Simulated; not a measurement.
# PNHO: results and run times by method

PNHO has 4 atoms, and is taken here with a charge of +1 and with spin multiplicity 3, which need not be its ground state. A run at the CCSD(T)/def2-QZVPP level (214 basis functions) needed 3.3 min, on 4 threads of an Arm Neoverse V1. Every run below took under five minutes.

Neighbour distances: P–N 1.67 Å, N–O 1.25 Å, N–H 1.03 Å. Single points, computed with an electronic-structure code. Settings: unrestricted.

| Method | Basis | Energy (hartree) | Correlation energy (hartree) | Wall time | Hardware | Notes |
| --- | --- | --- | --- | --- | --- | --- |
| BLYP | def2-QZVPP (214 functions) | −471.55860 | – | 20 s | 1 thread, Arm Neoverse V1 |  |
| PBE | def2-QZVPP (214 functions) | −471.27508 | – | 19 s | 1 thread, Arm Neoverse V1 |  |
| B97M-V | def2-QZVPP (214 functions) | −471.43281 | – | 63 s | 1 thread, Arm Neoverse V1 |  |
| r²SCAN | def2-QZVPP (214 functions) | −471.46851 | – | 40 s | 1 thread, Arm Neoverse V1 |  |
| HF | def2-QZVPP (214 functions) | −470.31700 | – | 19 s | 1 thread, Arm Neoverse V1 |  |
| B3LYP | def2-QZVPP (214 functions) | −471.57663 | – | 26 s | 1 thread, Arm Neoverse V1 |  |
| PBE0 | def2-QZVPP (214 functions) | −471.28809 | – | 29 s | 1 thread, Arm Neoverse V1 |  |
| ωB97M-V | def2-QZVPP (214 functions) | −471.49880 | – | 59 s | 1 thread, Arm Neoverse V1 |  |
| B2PLYP | def2-QZVPP (214 functions) | −471.35444 | – | 32 s | 1 thread, Arm Neoverse V1 | 7 frozen orbitals |
| CCSD(T) | def2-TZVPP (118 functions) | −470.84507 | −0.54366 | 8.5 s | 1 × NVIDIA H100 + 2 threads, AMD EPYC 7R13 (Zen 3) | 7 frozen orbitals |
| CCSD(T) | def2-QZVPP (214 functions) | −470.89661 | −0.57961 | 3.3 min | 4 threads, Arm Neoverse V1 | 7 frozen orbitals |

No ratio to PBE/def2-QZVPP is drawn for the higher levels, because of different hardware or settings or searches for a lower state. ⟨S²⟩ of the unrestricted determinant reaches 2.29, against 2.00 for a pure spin state.

The CCSD(T)/def2-QZVPP run was launched with `dft run in.yaml --threads 4 --pin off --events-out ev --progress --plain --max-ram 9574MiB`.

Times are wall-clock times, each measured once on a shared host, where other jobs can slow it. Other jobs may have used the GPU too. The times of the program are those of a development build of December 2026. Unless noted, its times include a search for a lower state from other starts. Results belong to these settings; their convergence is not shown here.
